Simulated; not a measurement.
# The cost of calculations on NHSO

NHSO (SMILES N#SO) has 4 atoms, and is taken here as neutral and with spin multiplicity 1. A run at the CCSD(T)/def2-TZVPP level (118 basis functions) finished in 16 s, on 1 thread of an Intel Xeon Platinum 8488C (Sapphire Rapids). Every run below took under a minute.

Neighbour distances: S–O 1.70 Å, N–S 1.47 Å, O–H 0.98 Å. Single points, computed with an electronic-structure code. Each one ran with 1 thread of an Intel Xeon Platinum 8488C (Sapphire Rapids).

| Method | Basis | Energy (hartree) | Correlation energy (hartree) | HOMO–LUMO gap (eV) | Dipole (D) | Wall time | Notes |
| --- | --- | --- | --- | --- | --- | --- | --- |
| PBE0 | def2-TZVPD (132 functions) | −528.49320 | – | 5.18 | 1.33 | 4.5 s | also forces |
| CCSD(T) | def2-TZVPP (118 functions) | −528.07400 | −0.66735 | – | – | 16 s | 7 frozen orbitals |

No ratio is drawn from the two times, since the runs differ in settings.

Another geometry was used too. Neighbour distances: S–O 1.70 Å, N–S 1.43 Å, O–H 0.96 Å. Single point, computed with an electronic-structure code. Settings: def2-SVP (51 functions); no search from other starts. r²SCAN-D4 took 1.5 s on 1 thread of an Intel Xeon Platinum 8488C (Sapphire Rapids). Result: energy −528.35720 hartree.

The CCSD(T)/def2-TZVPP run was launched with `dft run input.yaml --threads 1 --pin off --max-ram 2610MiB --events-out events.jsonl --progress --plain --runs-dir runs`.

Times are wall-clock times, each measured once on a shared host, where other jobs can slow it. The program was a development build of December 2026, and later builds may differ in speed. Unless noted, its times include a search for a lower state from other starts. The results hold for the settings shown, and need not be converged.
